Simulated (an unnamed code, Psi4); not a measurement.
# What PBE and CCSD(T) cost for C3F6

C3F6 has 9 atoms, and is taken here with a charge of +1 and with spin multiplicity 2. A run at the CCSD(T)/def2-TZVPP level (279 basis functions) finished in 50 s in the unnamed code, on one NVIDIA H100 GPU and 2 threads of an AMD EPYC 7R13 (Zen 3).

Neighbour distances: C–F 1.30 to 1.34 Å, C–C 1.33 to 1.50 Å. Single points, run with the unnamed code. Settings: unrestricted. Each one ran with one NVIDIA H100 GPU and 2 threads of an AMD EPYC 7R13 (Zen 3).

| Method | Basis | Energy (hartree) | Correlation energy (hartree) | Wall time | Notes |
| --- | --- | --- | --- | --- | --- |
| PBE-D4 | def2-TZVPP (279 functions) | −712.58153 | – | 12 s |  |
| r²SCAN-D4 | def2-TZVPP (279 functions) | −712.96085 | – | 7.0 s |  |
| B3LYP-D4 | def2-TZVPP (279 functions) | −713.25280 | – | 3.5 s |  |
| PBE0-D4 | def2-TZVPP (279 functions) | −712.56084 | – | 4.6 s |  |
| ωB97M-V | def2-TZVPP (279 functions) | −713.08680 | – | 5.5 s |  |
| B2PLYP | def2-TZVPP (279 functions) | −712.83899 | – | 7.5 s | 9 frozen orbitals |
| MP2 | def2-QZVPP (513 functions) | −712.22750 | −2.07328 | 8.0 s | 9 frozen orbitals |
| CCSD(T) | def2-TZVPP (279 functions) | −712.10334 | −1.97972 | 50 s | 9 frozen orbitals |

No ratio to PBE-D4/def2-TZVPP is drawn for the higher levels, because of different settings or searches for a lower state.

Another geometry was used too. Neighbour distances: C–F 1.26 to 1.32 Å, C–C 1.43 to 1.54 Å. Single points, run with the unnamed code. Settings: def2-SVP (126 functions); unrestricted. Each run used 8 threads of an Arm Neoverse V2.

| Method | Energy (hartree) | Correlation energy (hartree) | Wall time | Notes |
| --- | --- | --- | --- | --- |
| PBE | −711.74053 | – | 1.1 s |  |
| HF | −709.26014 | – | 0.62 s |  |
| RPA@PBE | −711.29709 | −2.14419 | 2.1 s | 9 frozen orbitals |

No ratio to PBE is drawn for RPA@PBE, because of searches for a lower state.

Neighbour distances: C–F 1.30 to 1.34 Å, C–C 1.33 to 1.50 Å. Single points, computed with Psi4 1.11. Settings: def2-TZVP (279 functions); unrestricted; density fitting.

| Method | Energy (hartree) | Correlation energy (hartree) | Notes |
| --- | --- | --- | --- |
| PBE | −712.57519 | – | also forces |
| r²SCAN | −712.95933 | – | also forces |
| HF | −710.12335 | – |  |
| BHLYP | −712.95392 | – | also forces |
| DSD-PBEP86 | −712.28368 | – | 9 frozen orbitals; density fitting for correlation |
| MP2 | −712.02615 | −1.90280 | 9 frozen orbitals; density fitting for correlation |

The CCSD(T)/def2-TZVPP run was launched with `dft run in.yaml --threads 2 --pin off --events-out ev --progress --plain --max-ram 32768MiB --backend cuda --devices 0, --max-vram 18GiB`.

Each time is the wall time of a single run on a host shared with other jobs, which makes it rough. Other jobs may have used the GPU too. The unnamed code was a development build of December 2026, and later builds may differ in speed. Unless noted, its times include a search for a lower state from other starts. Results belong to these settings; their convergence is not shown here.
